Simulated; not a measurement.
# What PBEsol and HSE06 cost for Ga33N31

The system is a supercell of composition Ga33N31 with a charge of +1 per cell. A run at the HSE06 level (64 atoms, 1×1×1 shifted k mesh) finished in 45 s, on one NVIDIA GB300 GPU and 8 threads of an Arm Neoverse V2. Every run below took under a minute.

Cell: 64 atoms, edges of 8.996 Å, angles of 90°, 11.38 Å³ per atom. Single point with forces, populations and analysis of states, run with an electronic-structure code. Settings: plane waves to 420 eV with PAW; a 1×1×1 shifted k mesh; spin-polarised; symmetry off. HSE06 took 45 s on one NVIDIA GB300 GPU and 8 threads of an Arm Neoverse V2. Result: gap 1.51 eV, largest force 0.254 eV/Å, net moment 3.00 μB.

Starting cell: 64 atoms, edges of 8.996 Å, angles of 90°, 11.38 Å³ per atom. Its atoms' positions may differ from those above. Relaxation of the atoms, computed with an electronic-structure code. Further output: populations. Settings: plane waves to 420 eV with PAW; a 1×1×1 shifted k mesh; spin-polarised; symmetry off. PBEsol took 8.9 s on one NVIDIA GB300 GPU and 8 threads of an Arm Neoverse V2. Result: gap 0.39 eV, net moment 3.00 μB.

The HSE06 run was launched with `dft run in.yaml --threads 8 --pin off --max-ram 118750MiB --runs-dir r --events-out ev --progress --plain --backend cuda --devices 0,`.

Times are wall-clock times, each measured once on a host shared with other jobs, which makes it rough. Other jobs may have used the GPU too. The times of the program are those of a development build of December 2026. With spin, its times can include a search for a lower state. Gaps lie between the cell's highest filled and lowest empty level on the k mesh. The 1×1×1 mesh is coarse, and a denser one would cost more. The results hold for the settings shown, and need not be converged.
